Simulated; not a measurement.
The cost of calculations on TiBr4

TiBr4 has 5 atoms, and is taken here as neutral and with spin multiplicity 3, which need not be its ground state. A run at the PBE0-D4/def2-TZVP level (237 basis functions) needed 82 s, on 2 threads of an AMD EPYC 7R13 (Zen 3). Every run below took under five minutes.

Neighbour distances: Ti–Br 2.31 Å. Single points, computed with an electronic-structure code. Settings: def2-TZVP (237 functions); unrestricted; no search from other starts. Each one ran with 2 threads of an AMD EPYC 7R13 (Zen 3).

Method     Energy (hartree)  Wall time  Notes
PBE-D4     −11144.50700      15 s       started from an earlier run
r²SCAN-D4  −11146.17801      71 s       started from an earlier run
PBE0-D4    −11144.86415      82 s

No ratio to PBE-D4 is drawn for r²SCAN-D4 or PBE0-D4, because of different settings or a start from an earlier run.

The PBE0-D4 run was launched with:
    dft run in.yaml --threads 2 --pin off --events-out ev --progress --plain --max-ram 20480MiB --backend cpu

Times are wall-clock times, each measured once on a host shared with other jobs, which makes it rough. The times of the program are those of a development build of December 2026. Results belong to these settings; their convergence is not shown here.
